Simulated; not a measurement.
# Si3S6: results and run times by method

Si3S6 has 9 atoms, and is taken here as neutral and with spin multiplicity 3, which need not be its ground state. A run at the PBE0-D4/def2-TZVPD level (405 basis functions) finished in 74 s, on 4 threads of an Intel Xeon Platinum 8488C (Sapphire Rapids).

Neighbour distances: Si–S 1.99 to 2.37 Å. Single points, run with an electronic-structure code. Settings: def2-TZVPD (405 functions); unrestricted; no search from other starts. Each run used 4 threads of an Intel Xeon Platinum 8488C (Sapphire Rapids).
- PBE-D4 (started from an earlier run): 22 s; energy −3256.57159 hartree
- B97M-V (started from an earlier run): 63 s; energy −3257.15235 hartree
- PBE0-D4: 74 s; energy −3256.81181 hartree

No ratio to PBE-D4 is drawn for B97M-V or PBE0-D4, because of different settings or a start from an earlier run.

The PBE0-D4 run was launched with `dft run in.yaml --threads 4 --pin off --events-out ev --progress --plain --max-ram 6963MiB`.

Each time is the wall time of a single run on a shared host, where other jobs can slow it. The times of the program are those of a development build of December 2026. Results belong to these settings; their convergence is not shown here.
